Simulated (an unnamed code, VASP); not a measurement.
What r²SCAN cost for Li32ZnF32

The system is a supercell of composition Li32ZnF32 with a charge of +2 per cell. A run at the r²SCAN level (65 atoms, 1×1×1 shifted k mesh) took 2.4 h in VASP, with 1 MPI rank on an Intel Xeon Platinum 8259CL (Cascade Lake).

Starting cell: 65 atoms, edges of 8.015 Å, angles of 90°, 7.92 Å³ per atom. Relaxation of the atoms, run with the unnamed code. Further output: populations. Settings: plane waves to 420 eV with PAW; a 1×1×1 shifted k mesh; no spin polarisation; symmetry off; PBEsol. Result: gap 7.35 eV.

Cell: 65 atoms, edges of 8.015 Å, angles of 90°, 7.92 Å³ per atom. Its atoms' positions may differ from those above. Single point with forces, stress and fields on a grid, run with VASP 6.6.1. Settings: plane waves to 720 eV with PAW (F, Li_sv, Zn); a 1×1×1 shifted k mesh; no spin polarisation; symmetry off. r²SCAN took 2.4 h with 1 MPI rank on an Intel Xeon Platinum 8259CL (Cascade Lake). Result: largest force 0.116 eV/Å.

The time of r²SCAN includes a first step with PBE, which took 38 min.

Each step of the r²SCAN run was launched with:
    mpirun -np 1 vasp_std > vasp.out

Each time is the wall time of a single run on a host shared with other jobs, which makes it rough. Gaps lie between the cell's highest filled and lowest empty level on the k mesh. The 1×1×1 mesh is coarse, and a denser one would cost more. The results hold for the settings shown, and need not be converged.
